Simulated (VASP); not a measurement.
# Timings for H2F: PBEsol and r²SCAN

The system is a crystal of composition H2F. A run at the r²SCAN level (3 atoms, 9×9×4 k mesh) needed 1.8 min in VASP, with 1 MPI rank on an Intel Xeon Platinum 8375C (Ice Lake). Every run below took under five minutes.

Cell: 3 atoms, space group P-3m1, edges of 2.359, 2.359 and 4.513 Å, angles of 90°, 90° and 120°, 7.25 Å³ per atom. Single points with forces and stress, run with VASP 6.6.1. Settings: a 9×9×4 k mesh; no spin polarisation. Each run used 1 MPI rank on an Intel Xeon Platinum 8375C (Ice Lake).
- PBEsol-D3(BJ) (plane waves to 600 eV with PAW (F, H); also fields on a grid): 20 s; no gap, pressure −14.0 GPa, largest force 1.018 eV/Å
- r²SCAN (plane waves to 660 eV with PAW (F, H)): 1.8 min; no gap, pressure −12.2 GPa, largest force 0.992 eV/Å

No ratio is drawn from the two times, since the runs differ in settings. The forces show that the atoms are well away from equilibrium. The time of r²SCAN includes a first step with PBE, which took 31 s.

Each step of the r²SCAN run was launched with `mpirun -np 1 vasp_std > vasp.out`.

Each time is the wall time of a single run on a shared host, where other jobs can slow it. Results belong to these settings; their convergence is not shown here.
